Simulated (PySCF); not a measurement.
# CH6AsNOSi: results and run times by method

CH6AsNOSi (SMILES NC(=O)[SiH2][AsH2]) has 11 atoms, and is taken here as neutral and with spin multiplicity 1. An NMR calculation at the B3LYP/pcSseg-2 level (298 basis functions) needed 65 s in PySCF, on 1 thread of an Arm Neoverse N1. Every run below took under five minutes.

Neighbour distances include: Si–As 2.36 Å, Si–C 1.94 Å, C–O 1.22 Å, C–N 1.35 Å. NMR calculations, computed with PySCF 2.14.0 (with in-house routines). Settings: pcSseg-2 (298 functions); density fitting.

| Method | Mean C shielding (ppm) | Mean H shielding (ppm) | HOMO–LUMO gap (eV) | Wall time | Hardware |
| --- | --- | --- | --- | --- | --- |
| BP86 | −2.3 | 27.22 | 4.35 | 83 s | 1 thread, Arm Neoverse N1 |
| PBE | −2.1 | 27.16 | 4.32 | 83 s | 1 thread, Arm Neoverse N1 |
| B3LYP | −8.9 | 27.47 | 6.25 | 65 s | 1 thread, Arm Neoverse N1 |
| PBE0 | −3.1 | 27.27 | 6.69 | 50 s | 1 thread, Arm Neoverse V2 |

At the same numerical settings on the same kind of machine, B3LYP took about 0.79 times as long as PBE. A ratio under one can come from fewer iterations or a quieter host. No ratio to PBE is drawn for PBE0, since the runs differ in hardware.

Each time is the wall time of a single run on a host shared with other jobs, which makes it rough. Results belong to these settings; their convergence is not shown here.
